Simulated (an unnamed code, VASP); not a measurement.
# Al3SbP2: results and run times by method

The system is a crystal of composition Al3SbP2. A run at the HSE06 level (6 atoms, 6×6×2 k mesh) took 73 s in the unnamed code, on 4 threads of an Arm Neoverse V2.

Cell: 6 atoms, space group P3m1, edges of 4.032, 4.032 and 9.920 Å, angles of 90°, 90° and 120°, 23.28 Å³ per atom. Single points with forces and stress, computed with the unnamed code. Settings: a 6×6×2 k mesh; no spin polarisation.

| Method | Basis | Gap (eV) | Pressure (GPa) | Largest force (eV/Å) | Wall time | Hardware | Notes |
| --- | --- | --- | --- | --- | --- | --- | --- |
| PBE | PAW, 420 eV | 0.35 | 1.3 | 0.070 | 3.3 s | 4 threads, Arm Neoverse N1 | also fields on a grid |
| r²SCAN | PAW, 500 eV | 0.59 | 0.0 | 0.002 | 6.5 s | 2 threads, Arm Neoverse V1 |  |
| HSE06 | PAW, 420 eV | 0.88 | −0.2 | 0.008 | 73 s | 4 threads, Arm Neoverse V2 | also bands on a path |
| PBE0 | PAW, 420 eV | 1.53 | −0.3 | 0.011 | 74 s | 4 threads, Arm Neoverse V2 | also bands on a path |

No ratio to PBE is drawn for r²SCAN, HSE06 or PBE0, since the runs differ in hardware and settings. The gap is 0.53 eV wider with HSE06 than with PBE.

The cell is the same as above. Single points with forces and stress, run with VASP 6.6.1. Settings: no spin polarisation. Each one ran with 1 MPI rank on an AMD EPYC (Zen 5).

| Method | Basis | k mesh | Gap (eV) | Pressure (GPa) | Largest force (eV/Å) |
| --- | --- | --- | --- | --- | --- |
| PBE | PAW (Al, P, Sb), 500 eV | 12×12×4 | 0.34 | 1.4 | 0.126 |
| r²SCAN | PAW (Al, P, Sb), 550 eV | 6×6×2 | 0.58 | −0.1 | 0.063 |
| HSE06 | PAW (Al, P, Sb), 400 eV | 6×6×2 | 0.92 | −0.5 | 0.049 |

Starting cell: 6 atoms, space group P3m1, edges of 4.054, 4.054 and 9.988 Å, angles of 90°, 90° and 120°, 23.69 Å³ per atom. Relaxation of cell and atoms, run with the unnamed code. Settings: plane waves to 500 eV with PAW; a 6×6×2 k mesh; no spin polarisation. r²SCAN took 11 s on 4 threads of an Arm Neoverse V2. Result: relaxed volume 23.28 Å³/atom, gap 0.59 eV.

The HSE06 (unnamed code) run was launched with `dft run input.yaml --threads 4 --pin off --max-ram 6451MiB --backend cpu --events-out ev --progress --plain --runs-dir out`.

Times are wall-clock times, each measured once on a shared host, where other jobs can slow it. The unnamed code was a development build of December 2026, and later builds may differ in speed. Gaps are read on the k mesh, which can miss the band edges. Results belong to these settings; their convergence is not shown here.
